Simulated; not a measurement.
# How long does CCSD(T) take for CH2OSn2?

CH2OSn2 (SMILES [CH2]1[O+]2[Sn-]=[Sn]12) has 6 atoms, and is taken here as neutral and with spin multiplicity 1. A run at the CCSD(T)/def2-SVP level (90 basis functions) took 61 s, on 1 thread of an Intel Xeon at 2.5 GHz (Skylake/Cascade Lake). Every run below took under five minutes.

Neighbour distances include: Sn–Sn 2.84 Å, Sn–O 2.22 to 2.50 Å, Sn–C 2.34 Å, C–O 1.38 Å. Single points, computed with an electronic-structure code. Settings: core potential. Hardware for each run: 1 thread of an Intel Xeon at 2.5 GHz (Skylake/Cascade Lake).

| Method | Basis | Energy (hartree) | Correlation energy (hartree) | Wall time | Notes |
| --- | --- | --- | --- | --- | --- |
| MP2 | def2-TZVPP (190 functions) | −541.63428 | −1.03507 | 52 s | 10 frozen orbitals |
| CCSD(T) | def2-SVP (90 functions) | −541.02465 | −0.57423 | 61 s | 10 frozen orbitals |

No ratio is drawn from the two times, since the runs differ in settings.

Another geometry was used too. Neighbour distances include: Sn–Sn 2.76 Å, Sn–O 2.21 to 2.44 Å, Sn–C 2.25 Å, C–O 1.38 Å. Single point, run with an electronic-structure code. Settings: def2-SVP (90 functions); no search from other starts; core potential. r²SCAN-D4 took 6.0 s on 1 thread of an Intel Xeon at 2.5 GHz (Skylake/Cascade Lake). Result: energy −543.12079 hartree.

The CCSD(T)/def2-SVP run was launched with `dft run input.yaml --threads 1 --pin off --max-ram 2610MiB --events-out events.jsonl --progress --plain --runs-dir runs`.

Each time is the wall time of a single run on a shared host, where other jobs can slow it. The times of the program are those of a development build of December 2026. Unless noted, its times include a search for a lower state from other starts. The results hold for the settings shown, and need not be converged.
